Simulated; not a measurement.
How long does CCSD(T) take for C3H12Si2?

C3H12Si2 (SMILES C[SiH](C)C[SiH3]) has 17 atoms, and is taken here as neutral and with spin multiplicity 1. A run at the CCSD(T)/def2-SVP level (138 basis functions) finished in 12 s, on 2 threads of an Intel Xeon 6975P-C (Granite Rapids).

Neighbour distances: Si–C 1.89 to 1.90 Å, Si–H 1.49 to 1.50 Å, C–H 1.10 to 1.11 Å. Single points, run with an electronic-structure code. Each run used 2 threads of an Intel Xeon 6975P-C (Granite Rapids).

Method   Basis                       Energy (hartree)  Correlation energy (hartree)  Wall time  Notes
MP2      def2-TZVPP (345 functions)  −699.34870        −0.79476                      12 s       13 frozen orbitals
CCSD(T)  def2-SVP (138 functions)    −698.96364        −0.74663                      12 s       13 frozen orbitals

No cost ratio is given, since the runs differ in settings.

Another geometry was used too. Neighbour distances: Si–C 1.90 to 1.91 Å, Si–H 1.46 to 1.48 Å, C–H 1.09 Å. Single point, computed with an electronic-structure code. Settings: def2-SVP (138 functions); no search from other starts. r²SCAN-D4 took 2.4 s on 2 threads of an Intel Xeon 6975P-C (Granite Rapids). Result: energy −700.14791 hartree, HOMO–LUMO gap 7.95 eV.

The CCSD(T)/def2-SVP run was launched with:
    dft run input.yaml --threads 2 --pin off --max-ram 5220MiB --events-out events.jsonl --progress --plain --runs-dir runs

Times are wall-clock times, each measured once on a shared host, where other jobs can slow it. The program was a development build of December 2026, and later builds may differ in speed. Unless noted, its times include a search for a lower state from other starts. The results hold for the settings shown, and need not be converged.
